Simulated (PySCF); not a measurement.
# What BLYP and PBE0 cost for C5H3NO3

C5H3NO3 (SMILES Cc1oc(=O)oc1C#N) has 12 atoms, and is taken here as neutral and with spin multiplicity 1. An NMR calculation at the PBE0/pcSseg-1 level (168 basis functions) took 35 s in PySCF, on 1 thread of an Arm Neoverse N1. Every run below took under a minute.

Neighbour distances: C–O 1.18 to 1.38 Å, C–N 1.15 Å, C–C 1.35 to 1.48 Å, C–H 1.09 Å. NMR calculations, computed with PySCF 2.14.0 (with in-house routines). Settings: density fitting. Hardware for each run: 1 thread of an Arm Neoverse N1.

| Method | Basis | Mean C shielding (ppm) | Mean H shielding (ppm) | HOMO–LUMO gap (eV) | Wall time | Notes |
| --- | --- | --- | --- | --- | --- | --- |
| BLYP | 6-31G-J (120 functions) | 74.8 | 30.63 | 4.00 | 52 s | also field gradients, a triplet excitation and fields on a grid |
| CAM-B3LYP | pcSseg-1 (168 functions) | 69.6 | 29.32 | 8.37 | 40 s |  |
| PBE0 | pcSseg-1 (168 functions) | 73.7 | 29.23 | 5.99 | 35 s | also field gradients |

No ratio to BLYP/6-31G-J is drawn for CAM-B3LYP/pcSseg-1 or PBE0/pcSseg-1, since the runs differ in settings.

Each time is the wall time of a single run on a host shared with other jobs, which makes it rough. Results belong to these settings; their convergence is not shown here.
